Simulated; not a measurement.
How long does CCSD(T) take for B2H2IF?

B2H2IF has 6 atoms, and is taken here as neutral and with spin multiplicity 1. A run at the CCSD(T)/def2-TZVPP level (171 basis functions) needed 87 s, on 2 threads of an Intel Xeon Platinum 8259CL (Cascade Lake).

Neighbour distances include: B–I 2.08 Å, B–F 1.34 Å, B–B 1.63 Å, I–H 1.69 Å. Single points, run with an electronic-structure code. Settings: def2-TZVPP (171 functions); core potential. Each run used 2 threads of an Intel Xeon Platinum 8259CL (Cascade Lake).

Method     Energy (hartree)  Correlation energy (hartree)  HOMO–LUMO gap (eV)  Wall time  Notes
PBE-D4     −448.23034        –                             –                   2.5 s
r²SCAN-D4  −448.45340        –                             –                   4.6 s
B3LYP-D4   −448.52476        –                             –                   3.9 s
PBE0-D4    −448.25866        –                             3.61                3.8 s
ωB97M-V    −448.33505        –                             –                   11 s
CCSD(T)    −447.55111        −0.97749                      –                   87 s       7 frozen orbitals

On like hardware and at like settings, r²SCAN-D4 took about 1.8 times as long as PBE-D4, ωB97M-V about 4.4 times and CCSD(T) about 34 times.

The CCSD(T) run was launched with:
    dft run in.yaml --threads 2 --pin off --events-out ev --progress --plain --max-ram 4352MiB

Times are wall-clock times, each measured once on a shared host, where other jobs can slow it. The program was a development build of December 2026, and later builds may differ in speed. Unless noted, its times include a search for a lower state from other starts. The results hold for the settings shown, and need not be converged.
